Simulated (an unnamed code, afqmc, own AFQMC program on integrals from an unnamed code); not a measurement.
HOCl at 14 levels of theory: results, times and hardware

HOCl has 3 atoms, and is taken here as neutral and with spin multiplicity 3, which need not be its ground state. A run at the CCSDT(Q)/cc-pVTZ level (78 basis functions) needed 28 s in the unnamed code, on one NVIDIA H100 GPU and 2 threads of an AMD EPYC 7R13 (Zen 3).

Neighbour distances: Cl–H 1.37 Å. No bond of normal length joins HCl and O, which come within 1.52 Å. The geometry need not be a minimum. Single points, computed with the unnamed code.

Method         Basis                    Energy (hartree)  Correlation energy (hartree)  Wall time  Hardware                                            Notes
PBE            cc-pVDZ (37 functions)   −535.60502        –                             5.5 s      1 thread, Intel Xeon Platinum 8175M (Skylake)       unrestricted
B97M-V         cc-pVDZ (37 functions)   −535.73504        –                             10 s       1 thread, Intel Xeon Platinum 8175M (Skylake)       unrestricted
r²SCAN         cc-pVDZ (37 functions)   −535.80876        –                             10 s       1 thread, Intel Xeon Platinum 8175M (Skylake)       unrestricted
HF             cc-pVDZ (37 functions)   −534.86655        –                             0.84 s     1 thread, Intel Xeon Platinum 8175M (Skylake)       unrestricted
B3LYP          cc-pVDZ (37 functions)   −535.88961        –                             2.9 s      1 thread, Intel Xeon Platinum 8175M (Skylake)       unrestricted
PBE0           cc-pVDZ (37 functions)   −535.64558        –                             1.9 s      1 thread, Intel Xeon Platinum 8175M (Skylake)       unrestricted
ωB97M-V        cc-pVDZ (37 functions)   −535.82284        –                             7.0 s      1 thread, Intel Xeon Platinum 8175M (Skylake)       unrestricted
B2PLYP         cc-pVDZ (37 functions)   −535.66615        –                             3.7 s      1 thread, Intel Xeon Platinum 8175M (Skylake)       6 frozen orbitals; unrestricted
MP2            def2-SVP (37 functions)  −534.89262        −0.25142                      1.2 s      1 thread, Intel Xeon Platinum 8175M (Skylake)       6 frozen orbitals; unrestricted
RPA@PBE        cc-pVDZ (37 functions)   −535.29376        −0.49381                      7.5 s      1 thread, Intel Xeon Platinum 8175M (Skylake)       6 frozen orbitals; unrestricted
MRCISD+Q(4,4)  cc-pVDZ (37 functions)   −535.15535        –                             4.2 s      1 thread, Intel Xeon Platinum 8175M (Skylake)       frozen core; restricted open-shell
CCSD(T)        cc-pVDZ (37 functions)   −535.15531        −0.28876                      4.1 s      1 thread, Intel Xeon Platinum 8175M (Skylake)       6 frozen orbitals; unrestricted
CCSD(T)        cc-pVTZ (78 functions)   −535.30160        −0.39978                      30 s       1 thread, AMD EPYC 7R13 (Zen 3)                     6 frozen orbitals; unrestricted; also forces
CCSDT(Q)       cc-pVDZ (37 functions)   −535.15616        −0.28961                      22 s       1 thread, Intel Xeon Platinum 8175M (Skylake)       6 frozen orbitals; unrestricted
CCSDT(Q)       cc-pVTZ (78 functions)   −535.30297        −0.40115                      28 s       1 × NVIDIA H100 + 2 threads, AMD EPYC 7R13 (Zen 3)  6 frozen orbitals; unrestricted

No ratio to PBE/cc-pVDZ is drawn for the higher levels, because of different hardware or settings or searches for a lower state. CCSDT(Q)/cc-pVTZ lies 1.37 millihartree below CCSD(T)/cc-pVTZ.

Another geometry was used too. Neighbour distances: Cl–H 1.63 Å. No bond of normal length joins HCl and O, which come within 1.26 Å. The geometry need not be a minimum. Single point, computed with afqmc (an in-house AFQMC program). Settings: cc-pVTZ (78 functions); unrestricted; 14 correlated electrons; integrals made beforehand; AFQMC/HF (phaseless, with the HF trial state; statistical error 1.03 millihartree). Result: energy −535.27556 hartree.

The CCSDT(Q)/cc-pVTZ run was launched with:
    dft run in.yaml --threads 2 --pin off --events-out ev --progress --plain --max-ram 16896MiB --backend cuda --devices 0, --max-vram 18GiB

Times are wall-clock times, each measured once on a shared host, where other jobs can slow it. Other jobs may have used the GPU too. The times of the unnamed code are those of a development build of December 2026. Unless noted, its times include a search for a lower state from other starts. Results belong to these settings; their convergence is not shown here.
